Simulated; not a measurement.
# What HF and r²SCAN cost for C2H7Al2

C2H7Al2 (SMILES [CH3][AlH][CH2][AlH+]) has 11 atoms, and is taken here with a charge of +1 and with spin multiplicity 1. A run at the r²SCAN-D4/def2-SVP level (99 basis functions) needed 1.4 s, on 2 threads of an Arm Neoverse V2. Every run below took under ten seconds.

Neighbour distances: Al–C 1.93 to 2.11 Å, Al–H 1.53 to 1.55 Å, C–H 1.10 to 1.12 Å. Single points, computed with an electronic-structure code. Each run used 2 threads of an Arm Neoverse V2.
- r²SCAN-D4 (def2-SVP, 99 functions; no search from other starts): 1.4 s; energy −564.67464 hartree
- HF (STO-3G, 35 functions): 0.10 s; energy −556.77757 hartree

No ratio is drawn from the two times, since the runs differ in settings.

The r²SCAN-D4/def2-SVP run was launched with `dft run input.yaml --threads 2 --pin off --max-ram 4350MiB --events-out events.jsonl --progress --plain --runs-dir runs`.

Each time is the wall time of a single run on a host shared with other jobs, which makes it rough. The program was a development build of December 2026, and later builds may differ in speed. Unless noted, its times include a search for a lower state from other starts. The results hold for the settings shown, and need not be converged.
